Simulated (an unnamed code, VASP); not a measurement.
SnO2: results and run times by method

The system is a crystal of composition SnO2. A run at the G₀W₀@HSE06 level (6 atoms, 4×4×4 k mesh) took 40 s in the unnamed code, on one NVIDIA H100 GPU and 2 threads of an AMD EPYC 7R13 (Zen 3).

Cell: 6 atoms, space group I4_1/amd, edges of 5.853 Å, angles of 140°, 140° and 57.8°, 13.66 Å³ per atom. Single points, run with the unnamed code. Settings: no spin polarisation.

Method       Basis        k mesh  Gap (eV)  Pressure (GPa)  Largest force (eV/Å)  Wall time  Hardware                                            Notes
PBE          PAW, 420 eV  6×6×6   1.66      5.9             0.040                 5.3 s      1 thread, Arm Neoverse V1                           also forces and stress
r²SCAN       PAW, 500 eV  6×6×6   2.28      −0.9            0.051                 5.3 s      1 thread, Intel Xeon 6975P-C (Granite Rapids)       also forces and stress
HSE06        PAW, 420 eV  6×6×6   3.34      −2.2            0.155                 75 s       1 × NVIDIA H100 + 2 threads, AMD EPYC 7R13 (Zen 3)  also forces, stress and bands on a path
PBE0         PAW, 420 eV  6×6×6   4.05      −2.3            0.154                 94 s       1 × NVIDIA H100 + 2 threads, AMD EPYC 7R13 (Zen 3)  also forces, stress and bands on a path
G₀W₀@HSE06   PAW, 420 eV  4×4×4   4.00      –               –                     40 s       1 × NVIDIA H100 + 2 threads, AMD EPYC 7R13 (Zen 3)  186 empty bands; screening to 100 eV; contour deformation
G₀W₀@PBEsol  PAW, 420 eV  4×4×4   3.19      –               –                     20 s       1 × NVIDIA H100 + 2 threads, AMD EPYC 7R13 (Zen 3)  412 empty bands; screening to 170 eV; contour deformation

No ratio to PBE is drawn for the higher levels, since the runs differ in hardware and settings. The gap is 1.68 eV wider with HSE06 than with PBE. The 4.00 eV of G₀W₀@HSE06 is a quasiparticle gap; its starting point has 3.33 eV.

The cell is the same as above. Single points, computed with VASP 6.6.1. Settings: no spin polarisation.

Method     Basis                        k mesh    Gap (eV)  Pressure (GPa)  Largest force (eV/Å)  Hardware                                                 Notes
LDA        PAW (O, Sn_d), 520 eV        10×10×10  1.52      −3.0            0.158                 1 MPI rank, AMD EPYC 9R45 (Zen 5)                        also forces and stress
r²SCAN     PAW (O, Sn_d), 520 eV        10×10×10  2.30      0.1             0.010                 1 MPI rank, AMD EPYC 9R45 (Zen 5)                        also forces and stress
G₀W₀@LDA   PAW (O_GW, Sn_d_GW), 500 eV  4×4×4     3.16      –               –                     4 MPI ranks, Intel Xeon Platinum 8559C (Emerald Rapids)  368 bands; screening to 150 eV; PRECFOCK = Fast
evGW₀@LDA  PAW (O_GW, Sn_d_GW), 500 eV  4×4×4     3.47      –               –                     4 MPI ranks, Intel Xeon 6975P-C (Granite Rapids)         368 bands; screening to 150 eV; 4 iterations; PRECFOCK = Fast

From LDA to r²SCAN the gap goes from 1.52 to 2.30 eV. The 3.16 eV of G₀W₀@LDA is a quasiparticle gap; its starting point has 1.52 eV. r²SCAN includes a first step with PBE.

The starting cell is the same as above. Relaxations of the atoms, computed with the unnamed code. Settings: a 10×10×10 k mesh; no spin polarisation.

Method  Basis        Gap (eV)  Wall time  Hardware
PBE     PAW, 420 eV  1.64      41 s       1 thread, Arm Neoverse V1
r²SCAN  PAW, 500 eV  2.29      45 s       1 thread, Intel Xeon 6975P-C (Granite Rapids)

No cost ratio is given, since the runs differ in hardware and settings.

The r²SCAN (unnamed code, relaxation) run was launched with:
    dft run input.yaml --threads 1 --pin off --max-ram 2560MiB --backend cpu --events-out ev --progress --plain --runs-dir out

Times are wall-clock times, each measured once on a host shared with other jobs, which makes it rough. Other jobs may have used the GPU too. The unnamed code was a development build of December 2026, and later builds may differ in speed. Gaps are read on the k mesh, which can miss the band edges. The results hold for the settings shown, and need not be converged.
